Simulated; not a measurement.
# How long does full CI take for GaAlH?

GaAlH has 3 atoms, and is taken here as neutral and with spin multiplicity 6, which need not be its ground state. A run at the full CI/6-31G level (44 basis functions) took 78 s, on 1 thread of an Arm Neoverse V2.

Neighbour distances: Ga–Al 2.34 Å, Al–H 1.58 Å. Single points, computed with an electronic-structure code.

| Method | Basis | Energy (hartree) | Correlation energy (hartree) | Wall time | Hardware | Notes |
| --- | --- | --- | --- | --- | --- | --- |
| PBE | cc-pVTZ (91 functions) | −2167.17230 | – | 21 s | 1 thread, Arm Neoverse V1 | unrestricted |
| revPBE | cc-pVTZ (91 functions) | −2167.41667 | – | 20 s | 1 thread, Arm Neoverse V1 | unrestricted |
| r²SCAN | cc-pVTZ (91 functions) | −2167.56954 | – | 33 s | 1 thread, Arm Neoverse V1 | unrestricted |
| HF | cc-pVTZ (91 functions) | −2165.53693 | – | 7.0 s | 1 thread, Arm Neoverse V1 | unrestricted |
| B3LYP | cc-pVTZ (91 functions) | −2167.65712 | – | 20 s | 1 thread, Arm Neoverse V1 | unrestricted |
| PBE0 | cc-pVTZ (91 functions) | −2167.23420 | – | 21 s | 1 thread, Arm Neoverse V1 | unrestricted |
| ωB97M-V | cc-pVTZ (91 functions) | −2167.45329 | – | 55 s | 1 thread, Arm Neoverse V1 | unrestricted |
| B2PLYP | cc-pVTZ (91 functions) | −2167.05463 | – | 20 s | 1 thread, Arm Neoverse V1 | 19 frozen orbitals; unrestricted |
| RPA@PBE | cc-pVTZ (91 functions) | −2165.71820 | −0.23645 | 24 s | 1 thread, Arm Neoverse V1 | 19 frozen orbitals; unrestricted |
| CCSD(T) | cc-pVTZ (91 functions) | −2165.63240 | −0.09547 | 50 s | 1 thread, Arm Neoverse V1 | 19 frozen orbitals; unrestricted |
| CCSDT | 6-31G* (56 functions) | −2165.26664 | −0.07342 | 26 s | 1 thread, Arm Neoverse V2 | 19 frozen orbitals; unrestricted |
| CCSDT(Q) | cc-pVTZ (91 functions) | −2165.63512 | −0.09818 | 2.5 min | 1 thread, Arm Neoverse V1 | 19 frozen orbitals; unrestricted |
| CCSDTQ | cc-pVDZ (50 functions) | −2165.53944 | −0.08446 | 22 s | 1 × NVIDIA H100 + 2 threads, AMD EPYC 7R13 (Zen 3) | 19 frozen orbitals; unrestricted |
| full CI | 6-31G (44 functions) | −2165.16950 | – | 78 s | 1 thread, Arm Neoverse V2 | 19 frozen orbitals; restricted open-shell |

No ratio to PBE/cc-pVTZ is drawn for the higher levels, because of different hardware or settings or searches for a lower state. CCSDT(Q)/cc-pVTZ lies 2.72 millihartree below CCSD(T)/cc-pVTZ. The T1 diagnostic reaches 0.088, so coupled cluster is less dependable here than usual.

The full CI/6-31G run was launched with `dft run in.yaml --threads 1 --pin off --events-out ev --progress --plain --max-ram 2393MiB`.

Times are wall-clock times, each measured once on a host shared with other jobs, which makes it rough. Other jobs may have used the GPU too. The program was a development build of December 2026, and later builds may differ in speed. Unless noted, its times include a search for a lower state from other starts. Results belong to these settings; their convergence is not shown here.
